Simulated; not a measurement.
# How long does PBE0 take for Ga2H4O2Cl2?

Ga2H4O2Cl2 has 10 atoms, and is taken here as neutral and with spin multiplicity 3, which need not be its ground state. A run at the PBE0/def2-SVPD level (208 basis functions) needed 3.5 min, on 2 threads of a virtual AMD Turin (Zen 5). Every run below took under five minutes.

Neighbour distances include: Ga–Ga 2.94 Å, Ga–Cl 2.16 Å, Ga–O 1.95 Å, Ga–H 1.55 Å. Single point, computed with an electronic-structure code. Settings: def2-SVPD (208 functions); unrestricted. PBE0 took 3.5 min on 2 threads of a virtual AMD Turin (Zen 5). Result: energy −4921.10896 hartree.

Another geometry was used too. Neighbour distances include: Ga–Ga 2.98 Å, Ga–Cl 2.07 Å, Ga–O 1.97 Å, Ga–H 1.52 Å. Single point, computed with an electronic-structure code. Settings: def2-SVP (148 functions); unrestricted; no search from other starts. r²SCAN-D4 took 12 s on 2 threads of a virtual AMD Turin (Zen 5). Result: energy −4921.91104 hartree.

The PBE0/def2-SVPD run was launched with `dft run input.yaml --threads 2 --pin off --max-ram 6090MiB --events-out events.jsonl --progress --plain --runs-dir runs`.

Times are wall-clock times, each measured once on a shared host, where other jobs can slow it. The program was a development build of December 2026, and later builds may differ in speed. Unless noted, its times include a search for a lower state from other starts. Results belong to these settings; their convergence is not shown here.
